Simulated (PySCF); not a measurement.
What ωB97X-D and PBE0 cost for C7H6N2Se

C7H6N2Se (SMILES C#Cc1n[se]nc1C1CC1) has 16 atoms, and is taken here as neutral and with spin multiplicity 1. An NMR calculation at the PBE0/pcSseg-1 level (224 basis functions) finished in 52 s in PySCF, on 1 thread of an Arm Neoverse V1. Every run below took under five minutes.

Neighbour distances: N–Se 1.79 to 1.80 Å, C–N 1.31 Å, C–C 1.21 to 1.51 Å, C–H 1.07 to 1.09 Å. TDDFT calculation with polarisability, run with PySCF 2.14.0 (with in-house routines). Settings: def2-SVPD (269 functions); density fitting; continuum solvent, acetonitrile. ωB97X-D (6 singlets) took 96 s on 1 thread of an Arm Neoverse V1. Result: lowest singlet excitation 4.25 eV, HOMO–LUMO gap 8.18 eV.

The geometry is the same as above. NMR calculation, computed with PySCF 2.14.0 (with in-house routines). Settings: pcSseg-1 (224 functions); density fitting; continuum solvent, cyclohexane. PBE0 took 52 s on 1 thread of an Arm Neoverse V1. Result: mean C shielding 107.1 ppm, mean H shielding 29.37 ppm, HOMO–LUMO gap 4.95 eV.

Each time is the wall time of a single run on a shared host, where other jobs can slow it. The results hold for the settings shown, and need not be converged.
